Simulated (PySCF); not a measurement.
# Timings for C7H12F: OPBE and CAM-B3LYP

C7H12F has 20 atoms, and is taken here with a charge of +1 and with spin multiplicity 1. An NMR calculation at the CAM-B3LYP/pcSseg-1 level (196 basis functions) took 36 s in PySCF, on 1 thread of an Arm Neoverse V2.

Neighbour distances: C–F 1.36 Å, C–C 1.43 to 1.53 Å, C–H 1.10 to 1.13 Å. NMR calculations, run with PySCF 2.14.0 (with in-house routines). Settings: pcSseg-1 (196 functions); density fitting; continuum solvent, methanol. Each run used 1 thread of an Arm Neoverse V2.

| Method | Mean C shielding (ppm) | Mean H shielding (ppm) | HOMO–LUMO gap (eV) | Wall time |
| --- | --- | --- | --- | --- |
| OPBE | 98.8 | 26.78 | 2.96 | 24 s |
| CAM-B3LYP | 93.4 | 27.03 | 8.07 | 36 s |

With matching settings and hardware, CAM-B3LYP took about 1.5 times as long as OPBE.

Each time is the wall time of a single run on a shared host, where other jobs can slow it. Results belong to these settings; their convergence is not shown here.
